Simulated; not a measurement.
# What r²SCAN and CCSD(T) cost for C3H5Cl2F

C3H5Cl2F (SMILES CC(Cl)C(F)Cl) has 11 atoms, and is taken here as neutral and with spin multiplicity 1. A run at the CCSD(T)/def2-SVP level (117 basis functions) finished in 17 s, on 2 threads of an Arm Neoverse V1. Every run below took under a minute.

Neighbour distances: C–Cl 1.81 to 1.82 Å, C–F 1.35 Å, C–C 1.52 to 1.53 Å, C–H 1.10 Å. Single points, computed with an electronic-structure code. Each run used 2 threads of an Arm Neoverse V1.
- MP2 (def2-TZVPP, 278 functions; 14 frozen orbitals): 9.3 s; energy −1136.20636 hartree, correlation energy −1.14243 hartree
- CCSD(T) (def2-SVP, 117 functions; 14 frozen orbitals): 17 s; energy −1135.44855 hartree, correlation energy −0.95723 hartree

No cost ratio is given, since the runs differ in settings.

Another geometry was used too. Neighbour distances: C–Cl 1.78 Å, C–F 1.36 Å, C–C 1.52 to 1.53 Å, C–H 1.09 to 1.10 Å. Single point, run with an electronic-structure code. Settings: def2-SVP (117 functions); no search from other starts. r²SCAN-D4 took 2.5 s on 2 threads of an Arm Neoverse V1. Result: energy −1136.94888 hartree.

The CCSD(T)/def2-SVP run was launched with `dft run input.yaml --threads 2 --pin off --max-ram 4350MiB --events-out events.jsonl --progress --plain --runs-dir runs`.

Times are wall-clock times, each measured once on a shared host, where other jobs can slow it. The program was a development build of December 2026, and later builds may differ in speed. Unless noted, its times include a search for a lower state from other starts. The results hold for the settings shown, and need not be converged.
